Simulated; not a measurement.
# GaAlHO: results and run times by method

GaAlHO has 4 atoms, and is taken here as neutral and with spin multiplicity 6, which need not be its ground state. A run at the CCSDT(Q)/cc-pVDZ level (64 basis functions) finished in 2.2 min, on 1 thread of an Arm Neoverse V2. Every run below took under five minutes.

Neighbour distances: Ga–Al 2.52 Å, Al–O 1.75 Å, Al–H 1.59 Å. Single points, computed with an electronic-structure code. Settings: cc-pVDZ (64 functions). Each run used 1 thread of an Arm Neoverse V2.

| Method | Energy (hartree) | Correlation energy (hartree) | Wall time | Notes |
| --- | --- | --- | --- | --- |
| PBE | −2242.30821 | – | 15 s | unrestricted |
| r²SCAN | −2242.74759 | – | 38 s | unrestricted |
| HF | −2240.41286 | – | 11 s | unrestricted |
| B3LYP | −2242.87449 | – | 7.5 s | unrestricted |
| HSE06 | −2242.35778 | – | 8.0 s | unrestricted |
| ωB97M-V | −2242.65384 | – | 37 s | unrestricted |
| B2PLYP | −2242.20367 | – | 13 s | 20 frozen orbitals; unrestricted |
| RPA@PBE | −2240.78117 | −0.45536 | 22 s | 20 frozen orbitals; unrestricted |
| MRCISD+Q(13,11) | −2240.64676 | – | 32 s | frozen core; restricted open-shell |
| CCSD(T) | −2240.64995 | −0.23709 | 49 s | 20 frozen orbitals; unrestricted |
| CCSDT(Q) | −2240.65166 | −0.23879 | 2.2 min | 20 frozen orbitals; unrestricted |

No ratio to PBE is drawn for the higher levels, because of different settings or searches for a lower state. CCSDT(Q) lies 1.71 millihartree below CCSD(T).

The CCSDT(Q) run was launched with `dft run in.yaml --threads 1 --pin off --events-out ev --progress --plain --max-ram 2393MiB`.

Times are wall-clock times, each measured once on a shared host, where other jobs can slow it. The program was a development build of December 2026, and later builds may differ in speed. Unless noted, its times include a search for a lower state from other starts. Results belong to these settings; their convergence is not shown here.
